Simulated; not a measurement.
# Timings for C5H13InO: PBE, PBE0 and more

C5H13InO has 20 atoms, and is taken here as neutral and with spin multiplicity 3, which need not be its ground state. A run at the PBE0-D4/def2-TZVP level (314 basis functions) needed 72 s, on 4 threads of an Arm Neoverse V2. Every run below took under five minutes.

Neighbour distances include: In–O 2.05 Å, In–C 2.17 to 2.18 Å, C–O 1.41 Å, C–C 1.53 Å. Single points, computed with an electronic-structure code. Settings: def2-TZVP (314 functions); unrestricted; no search from other starts; core potential. Hardware for each run: 4 threads of an Arm Neoverse V2.
- PBE-D4 (started from an earlier run): 11 s; energy −463.32163 hartree
- r²SCAN-D4 (started from an earlier run): 41 s; energy −463.57993 hartree
- PBE0-D4: 72 s; energy −463.33975 hartree

No ratio to PBE-D4 is drawn for r²SCAN-D4 or PBE0-D4, because of different settings or a start from an earlier run.

The PBE0-D4 run was launched with `dft run in.yaml --threads 4 --pin off --events-out ev --progress --plain --max-ram 4787MiB`.

Times are wall-clock times, each measured once on a shared host, where other jobs can slow it. The times of the program are those of a development build of December 2026. Results belong to these settings; their convergence is not shown here.
